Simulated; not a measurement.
# Timings for C3H5Sn: HF and r²SCAN

C3H5Sn (SMILES C1[CH]2[SnH-][CH]12) has 9 atoms, and is taken here with a charge of −1 and with spin multiplicity 1. A run at the r²SCAN-D4/def2-SVPD level (132 basis functions) took 1.8 s, on 2 threads of an Intel Xeon Platinum 8375C (Ice Lake).

Neighbour distances: Sn–C 2.20 Å, C–C 1.49 to 1.51 Å, Sn–H 1.86 Å, C–H 1.08 to 1.10 Å. Single points, computed with an electronic-structure code. Each run used 2 threads of an Intel Xeon Platinum 8375C (Ice Lake).
- r²SCAN-D4 (def2-SVPD, 132 functions; no search from other starts; core potential): 1.8 s; energy −331.49223 hartree
- HF (STO-3G, 47 functions): 0.42 s; energy −6078.16816 hartree

No cost ratio is given, since the runs differ in settings.

The r²SCAN-D4/def2-SVPD run was launched with `dft run input.yaml --threads 2 --pin off --max-ram 4350MiB --events-out events.jsonl --progress --plain --runs-dir runs`.

Each time is the wall time of a single run on a host shared with other jobs, which makes it rough. The program was a development build of December 2026, and later builds may differ in speed. Unless noted, its times include a search for a lower state from other starts. Results belong to these settings; their convergence is not shown here.
